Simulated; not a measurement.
# Si48C47F at 3 levels of theory: results, times and hardware

The system is a supercell of composition Si48C47F with a charge of +2 per cell. A run at the HSE06 level (96 atoms, 1×1×1 shifted k mesh) took 3.1 min, on 8 threads of an Intel Xeon 6975P-C (Granite Rapids), building on an earlier run. Every run below took under five minutes.

Cell: 96 atoms, edges of 10.718, 10.718 and 10.129 Å, angles of 90°, 90° and 120°, 10.50 Å³ per atom. Single points with forces, run with an electronic-structure code. Settings: spin-polarised; total moment held. Hardware for each run: 8 threads of an Intel Xeon 6975P-C (Granite Rapids).

| Method | Basis | k mesh | Gap (eV) | Largest force (eV/Å) | Net moment (μB) | Wall time | Notes |
| --- | --- | --- | --- | --- | --- | --- | --- |
| PBE | PAW (an earlier set), 420 eV | 2×2×2 shifted | 0.25 | 0.106 | 1.00 | 41 s | started from an earlier run; also populations, field gradients and analysis of states |
| r²SCAN | PAW (an earlier set), 500 eV | 1×1×1 shifted | 0.66 | 0.468 | 1.00 | 24 s |  |
| HSE06 | PAW (an earlier set), 420 eV | 1×1×1 shifted | 0.94 | 0.411 | 1.00 | 3.1 min | started from an earlier run; also populations, field gradients and analysis of states |

No ratio to PBE is drawn for r²SCAN or HSE06, since the runs differ in settings. At one k point in this cell, the results of HSE06 may be off.

The HSE06 run was launched with `dft run input.yaml --threads 8 --pin off --max-ram 19783MiB --backend cpu --events-out ev --progress --plain --runs-dir out`.

Each time is the wall time of a single run on a shared host, where other jobs can slow it. The times of the program are those of a development build of December 2026. With spin, its times can include a search for a lower state. Gaps lie between the cell's highest filled and lowest empty level on the k mesh. Results belong to these settings; their convergence is not shown here.
